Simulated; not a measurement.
# What PBE and CCSD(T) cost for CH5Ge

CH5Ge (SMILES [CH2-][GeH3]) has 7 atoms, and is taken here with a charge of −1 and with spin multiplicity 1. A run at the CCSD(T)/def2-TZVPPD level (176 basis functions) finished in 42 s, on 2 threads of an Arm Neoverse V1. Every run below took under a minute.

Neighbour distances: Ge–C 1.89 Å, Ge–H 1.57 to 1.61 Å, C–H 1.10 Å. Single points, run with an electronic-structure code. Settings: def2-TZVPPD (176 functions). Each run used 2 threads of an Arm Neoverse V1.

| Method | Energy (hartree) | Correlation energy (hartree) | HOMO–LUMO gap (eV) | Wall time | Notes |
| --- | --- | --- | --- | --- | --- |
| PBE-D4 | −2117.70798 | – | – | 1.9 s |  |
| r²SCAN-D4 | −2118.04671 | – | – | 4.0 s |  |
| B3LYP-D4 | −2118.14744 | – | – | 2.8 s |  |
| PBE0-D4 | −2117.76895 | – | 3.98 | 2.3 s |  |
| ωB97M-V | −2117.92801 | – | – | 9.0 s |  |
| CCSD(T) | −2116.59642 | −0.51425 | – | 42 s | 10 frozen orbitals |

On like hardware and at like settings, r²SCAN-D4 took about 2.1 times as long as PBE-D4, ωB97M-V about 4.7 times and CCSD(T) about 22 times. The highest filled level lies above zero in at least one run, where the extra charge is then held only by the finite basis.

The CCSD(T) run was launched with `dft run in.yaml --threads 2 --pin off --events-out ev --progress --plain --max-ram 4352MiB`.

Times are wall-clock times, each measured once on a shared host, where other jobs can slow it. The program was a development build of December 2026, and later builds may differ in speed. Unless noted, its times include a search for a lower state from other starts. The results hold for the settings shown, and need not be converged.
